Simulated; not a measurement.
# What BLYP and CCSD(T) cost for InBH4O3

InBH4O3 has 9 atoms, and is taken here as neutral and with spin multiplicity 1. A run at the CCSD(T)/def2-TZVPP level (230 basis functions) needed 3.4 min, on 4 threads of an Arm Neoverse V2. Every run below took under five minutes.

Neighbour distances include: In–O 2.08 to 2.43 Å, In–B 2.67 Å, B–O 1.33 to 1.42 Å, In–H 1.71 Å. Single points, computed with an electronic-structure code. Settings: core potential. Each run used 4 threads of an Arm Neoverse V2.

| Method | Basis | Energy (hartree) | Correlation energy (hartree) | HOMO–LUMO gap (eV) | Dipole (D) | Wall time | Notes |
| --- | --- | --- | --- | --- | --- | --- | --- |
| BLYP-D4 | def2-TZVPP (230 functions) | −443.26151 | – | 4.86 | – | 2.7 s |  |
| revPBE-D4 | def2-TZVPP (230 functions) | −443.32052 | – | 4.98 | – | 2.1 s |  |
| B97M-V | def2-TZVPP (230 functions) | −443.29432 | – | 5.39 | – | 8.0 s |  |
| r²SCAN-D4 | def2-TZVPP (230 functions) | −443.29289 | – | 5.64 | 1.12 | 4.9 s | also forces |
| HSE06-D4 | def2-TZVPP (230 functions) | −443.05705 | – | 6.33 | – | 3.3 s |  |
| PBE0-D4 | def2-TZVPP (230 functions) | −443.07058 | – | 7.08 | – | 3.0 s |  |
| ωB97X-V | def2-TZVPP (230 functions) | −443.24105 | – | 11.18 | – | 8.0 s |  |
| B2PLYP | def2-TZVPP (230 functions) | −442.96318 | – | – | – | 6.0 s | 8 frozen orbitals |
| MP2 | def2-QZVPP (430 functions) | −442.47153 | −1.35471 | – | – | 20 s | 8 frozen orbitals |
| RPA@PBE | def2-TZVPP (230 functions) | −442.69375 | −1.66312 | – | – | 7.0 s | 8 frozen orbitals |
| CCSD(T) | def2-TZVPP (230 functions) | −442.25158 | −1.14859 | – | – | 3.4 min | 8 frozen orbitals |

On like hardware and at like settings, B2PLYP/def2-TZVPP took about 2.3 times as long as BLYP-D4/def2-TZVPP, RPA@PBE/def2-TZVPP about 2.6 times and CCSD(T)/def2-TZVPP about 77 times. No ratio to BLYP-D4/def2-TZVPP is drawn for r²SCAN-D4/def2-TZVPP or MP2/def2-QZVPP, since the runs differ in settings.

The CCSD(T)/def2-TZVPP run was launched with `dft run in.yaml --threads 4 --pin off --events-out ev --progress --plain --max-ram 10444MiB`.

Times are wall-clock times, each measured once on a shared host, where other jobs can slow it. The program was a development build of December 2026, and later builds may differ in speed. Unless noted, its times include a search for a lower state from other starts. Results belong to these settings; their convergence is not shown here.
